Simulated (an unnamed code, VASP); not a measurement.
# CsPbP at 2 levels of theory: results, times and hardware

The system is a crystal of composition CsPbP. A relaxation of cell and atoms at the r²SCAN+rVV10 level (6 atoms, 6×6×6 k mesh) took 5.7 min in the unnamed code, on 2 threads of an AMD EPYC 7R13 (Zen 3).

Starting cell: 6 atoms, space group R-3m, edges of 14.473 Å, angles of 17.1°, 37.94 Å³ per atom. Relaxation of cell and atoms, run with the unnamed code. Further output: fields on a grid. Settings: plane waves to 500 eV with PAW; a 6×6×6 k mesh; no spin polarisation. r²SCAN+rVV10 took 5.7 min on 2 threads of an AMD EPYC 7R13 (Zen 3). Result: relaxed volume 40.20 Å³/atom, gap 0.08 eV.

The cell is the same as at the start above. Single point with forces and stress, computed with VASP 6.6.1. Settings: plane waves to 500 eV with PAW (Cs_sv, P, Pb_d); a 4×4×4 k mesh; no spin polarisation; PBEsol, with 1 MPI rank on an AMD EPYC (Zen 5). Result: gap 0.40 eV, pressure 0.1 GPa, largest force 0.024 eV/Å.

The r²SCAN+rVV10 run was launched with `dft run input.yaml --threads 2 --pin off --max-ram 20275MiB --backend cpu --events-out ev --progress --plain --runs-dir out`.

Each time is the wall time of a single run on a host shared with other jobs, which makes it rough. The unnamed code was a development build of December 2026, and later builds may differ in speed. Gaps are read on the k mesh, which can miss the band edges. Results belong to these settings; their convergence is not shown here.
